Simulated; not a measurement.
# Hf3SnO8 at 2 levels of theory: results, times and hardware

The system is a crystal of composition Hf3SnO8. A relaxation of cell and atoms at the r²SCAN level (12 atoms, 6×6×6 k mesh) needed 6.3 min, on 2 threads of an Intel Xeon Platinum 8124M (Skylake/Cascade Lake).

Starting cell: 12 atoms, space group P-42m, edges of 5.049, 5.049 and 5.259 Å, angles of 90°, 11.17 Å³ per atom. Relaxation of cell and atoms, computed with an electronic-structure code. Settings: plane waves to 500 eV with PAW; a 6×6×6 k mesh; no spin polarisation. r²SCAN took 6.3 min on 2 threads of an Intel Xeon Platinum 8124M (Skylake/Cascade Lake). Result: relaxed volume 11.05 Å³/atom, gap 4.72 eV.

Starting cell: 12 atoms, space group P-42m, edges of 5.093, 5.093 and 5.331 Å, angles of 90°, 11.52 Å³ per atom. Relaxation of cell and atoms, computed with an electronic-structure code. Settings: plane waves to 420 eV with PAW; a 6×6×6 k mesh; no spin polarisation. PBE took 16 min on 2 threads of an Arm Neoverse N1. Result: relaxed volume 11.35 Å³/atom, gap 3.82 eV.

The r²SCAN run was launched with `dft run input.yaml --threads 2 --pin off --max-ram 5120MiB --backend cpu --events-out ev --progress --plain --runs-dir out`.

Times are wall-clock times, each measured once on a host shared with other jobs, which makes it rough. The times of the program are those of a development build of December 2026. Gaps are read on the k mesh, which can miss the band edges. Results belong to these settings; their convergence is not shown here.
